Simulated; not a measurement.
# ZrIn31As31: results and run times by method

The system is a supercell of composition ZrIn31As31. A run at the HSE06 level (63 atoms, 1×1×1 shifted k mesh) took 51 s, on one NVIDIA GB200 GPU and 8 threads of an Arm Neoverse V2.

Cell: 63 atoms, edges of 12.175 Å, angles of 90°, 28.64 Å³ per atom. Single point with forces, populations and analysis of states, run with an electronic-structure code. Settings: plane waves to 420 eV with PAW; a 1×1×1 shifted k mesh; no spin polarisation; symmetry off. HSE06 took 51 s on one NVIDIA GB200 GPU and 8 threads of an Arm Neoverse V2. Result: largest force 0.167 eV/Å.

At one k point in this cell, the results of HSE06 may be off.

Starting cell: 63 atoms, edges of 12.175 Å, angles of 90°, 28.64 Å³ per atom. Its atoms' positions may differ from those above. Relaxation of the atoms, run with an electronic-structure code. Further output: populations. Settings: plane waves to 420 eV with PAW; a 1×1×1 shifted k mesh; no spin polarisation; symmetry off. PBEsol took 6.2 s on one NVIDIA GB200 GPU and 8 threads of an Arm Neoverse V2. Result: gap 0.52 eV.

The HSE06 run was launched with `dft run in.yaml --threads 8 --pin off --max-ram 118750MiB --runs-dir r --events-out ev --progress --plain --backend cuda --devices 0, --max-vram 170GiB`.

Each time is the wall time of a single run on a shared host, where other jobs can slow it. Other jobs may have used the GPU too. The times of the program are those of a development build of December 2026. Gaps lie between the cell's highest filled and lowest empty level on the k mesh. Results belong to these settings; their convergence is not shown here.
